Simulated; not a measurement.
# How long does r²SCAN take for TlIn3Ga2As6?

The system is a crystal of composition TlIn3Ga2As6. A relaxation of cell and atoms at the r²SCAN level (12 atoms, 6×6×6 k mesh) needed 6.5 min, on 2 threads of an AMD EPYC 9R45 (Zen 5).

Starting cell: 12 atoms, space group Cm, edges of 7.335, 7.335 and 7.348 Å, angles of 80.4°, 70.6° and 60°, 26.90 Å³ per atom. Relaxation of cell and atoms, run with an electronic-structure code. Settings: plane waves to 500 eV with PAW; a 6×6×6 k mesh; no spin polarisation. r²SCAN took 6.5 min on 2 threads of an AMD EPYC 9R45 (Zen 5). Result: relaxed volume 26.81 Å³/atom, no gap.

Starting cell: 12 atoms, space group Cm, edges of 7.310, 7.310 and 7.326 Å, angles of 80.4°, 70.6° and 60°, 26.64 Å³ per atom. Relaxation of cell and atoms, run with an electronic-structure code. Settings: plane waves to 420 eV with PAW; a 6×6×6 k mesh; no spin polarisation. PBEsol took 13 min on 2 threads of an Arm Neoverse V1. Result: relaxed volume 26.56 Å³/atom, no gap.

The r²SCAN run was launched with `dft run input.yaml --threads 2 --pin off --max-ram 5120MiB --backend cpu --events-out ev --progress --plain --runs-dir out`.

Each time is the wall time of a single run on a host shared with other jobs, which makes it rough. The program was a development build of December 2026, and later builds may differ in speed. The results hold for the settings shown, and need not be converged.
